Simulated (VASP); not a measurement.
# What PBE and r²SCAN cost for Al12O

The system is a slab of composition Al12O. A run at the r²SCAN level (13 atoms, 6×6×1 k mesh) needed 15 min in VASP, with 1 MPI rank on an AMD EPYC (Zen 5).

Cell: 13 atoms, edges of 5.728, 5.728 and 15.677 Å, angles of 90°, 90° and 60°. Single point with forces and stress, computed with VASP 6.6.1. Settings: plane waves to 520 eV with PAW (Al, O); a 4×4×1 k mesh; no spin polarisation. PBE took 2.7 min with 1 MPI rank on an Intel Xeon 6975P-C (Granite Rapids). Result: no gap, largest force 0.040 eV/Å.

A busy host probably lengthened the run of PBE.

Another structure of this composition: 13 atoms, edges of 5.714, 5.714 and 20.101 Å, angles of 90°, 90° and 120°. Single point with forces and stress, computed with VASP 6.6.1. Settings: plane waves to 580 eV with PAW (Al, O); a 6×6×1 k mesh; no spin polarisation. r²SCAN took 15 min with 1 MPI rank on an AMD EPYC (Zen 5). Result: no gap, largest force 0.393 eV/Å.

The time of r²SCAN includes a first step with PBE, which took 4.6 min.

Each step of the r²SCAN run was launched with `mpirun -np 1 vasp_std > vasp.out`.

Each time is the wall time of a single run on a host shared with other jobs, which makes it rough. Results belong to these settings; their convergence is not shown here.
